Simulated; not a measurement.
# What HF and r²SCAN cost for CH5FNSi

CH5FNSi (SMILES FC[N-][SiH3]) has 9 atoms, and is taken here with a charge of −1 and with spin multiplicity 1. A run at the r²SCAN-D4/def2-SVPD level (127 basis functions) needed 3.6 s, on 2 threads of an Arm Neoverse N1.

Neighbour distances include: Si–N 1.67 Å, C–F 1.59 Å, C–N 1.33 Å, Si–H 1.48 to 1.50 Å. Single points, run with an electronic-structure code. Hardware for each run: 2 threads of an Arm Neoverse N1.

| Method | Basis | Energy (hartree) | Wall time | Notes |
| --- | --- | --- | --- | --- |
| r²SCAN-D4 | def2-SVPD (127 functions) | −484.87039 | 3.6 s | no search from other starts |
| HF | STO-3G (29 functions) | −477.45146 | 0.18 s |  |

No cost ratio is given, since the runs differ in settings.

The r²SCAN-D4/def2-SVPD run was launched with `dft run input.yaml --threads 2 --pin off --max-ram 4350MiB --events-out events.jsonl --progress --plain --runs-dir runs`.

Each time is the wall time of a single run on a host shared with other jobs, which makes it rough. The program was a development build of December 2026, and later builds may differ in speed. Unless noted, its times include a search for a lower state from other starts. The results hold for the settings shown, and need not be converged.
